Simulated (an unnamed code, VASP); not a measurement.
# PtPd2P2 at 2 levels of theory: results, times and hardware

The system is a crystal of composition PtPd2P2. A relaxation of cell and atoms at the r²SCAN+rVV10 level (10 atoms, 6×6×2 k mesh) took 95 min in VASP, with 1 MPI rank on an Intel Xeon.

Starting cell: 10 atoms, space group P6_3/mmc, edges of 3.996, 3.996 and 10.657 Å, angles of 90°, 90° and 120°, 14.74 Å³ per atom. Relaxation of cell and atoms, run with VASP 6.6.1. Settings: plane waves to 550 eV with PAW (P, Pd, Pt); a 6×6×2 k mesh; no spin polarisation. r²SCAN+rVV10 took 95 min with 1 MPI rank on an Intel Xeon. Result: relaxed volume 15.13 Å³/atom, no gap.

The time of r²SCAN+rVV10 includes a first relaxation with PBE, which took 12 min.

Starting cell: 10 atoms, space group P6_3/mmc, edges of 3.819, 3.819 and 16.081 Å, angles of 90°, 90° and 120°, 20.31 Å³ per atom. Relaxation of cell and atoms, run with the unnamed code. Further output: fields on a grid. Settings: plane waves to 420 eV with PAW; a 6×6×2 k mesh; no spin polarisation; PBEsol on 4 threads of an Intel Xeon Platinum 8259CL (Cascade Lake). Result: relaxed volume 14.74 Å³/atom, no gap.

Each step of the r²SCAN+rVV10 run was launched with `mpirun -np 1 vasp_std > vasp.out`.

Each time is the wall time of a single run on a shared host, where other jobs can slow it. Results belong to these settings; their convergence is not shown here.
